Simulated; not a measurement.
Timings for Sr6: PBE, CCSD(T) and more

Sr6 has 6 atoms, and is taken here as neutral and with spin multiplicity 1. A run at the CCSD(T)/def2-SVP level (138 basis functions) needed 85 s, on 4 threads of an Intel Xeon Platinum 8259CL (Cascade Lake), building on an earlier run. Every run below took under five minutes.

Neighbour distances: Sr–Sr 4.01 to 4.41 Å. Single points, run with an electronic-structure code. Settings: no search from other starts. Each one ran with 4 threads of an Intel Xeon Platinum 8259CL (Cascade Lake).

Method    Basis                      Energy (hartree)  Correlation energy (hartree)  HOMO–LUMO gap (eV)  Wall time  Notes
PBE       def2-TZVP (198 functions)  −184.23587        –                             0.65                4.3 s      core potential; started from an earlier run
revPBE    def2-TZVP (198 functions)  −184.39158        –                             0.63                5.0 s      core potential; started from an earlier run
r²SCAN    def2-TZVP (198 functions)  −184.27338        –                             0.63                10 s       core potential; started from an earlier run
HF        STO-3G (132 functions)     −18594.75107      –                             7.67                2.7 s
LC-ωPBE   def2-TZVP (198 functions)  −184.27548        –                             3.48                14 s       core potential; started from an earlier run
PBE0      def2-TZVP (198 functions)  −184.18545        –                             1.42                7.0 s      core potential; started from an earlier run
ωB97X-V   def2-TZVP (198 functions)  −184.08920        –                             3.56                33 s       core potential; started from an earlier run
PBE-QIDH  def2-TZVP (198 functions)  −183.86774        –                             –                   13 s       no frozen orbitals; core potential; started from an earlier run
MP2       def2-TZVP (198 functions)  −183.18913        −1.11594                      –                   9.0 s      no frozen orbitals; core potential; started from an earlier run
RPA@PBE   def2-TZVP (198 functions)  −183.68168        −1.64860                      –                   9.5 s      no frozen orbitals; core potential; started from an earlier run
CCSD(T)   def2-SVP (138 functions)   −182.67351        −0.65223                      –                   85 s       no frozen orbitals; core potential; started from an earlier run

No ratio to PBE/def2-TZVP is drawn for the higher levels, because of different settings or a start from an earlier run.

The CCSD(T)/def2-SVP run was launched with:
    dft run in.yaml --threads 4 --pin off --events-out ev --progress --plain --max-ram 3916MiB

Times are wall-clock times, each measured once on a shared host, where other jobs can slow it. The times of the program are those of a development build of December 2026. Results belong to these settings; their convergence is not shown here.
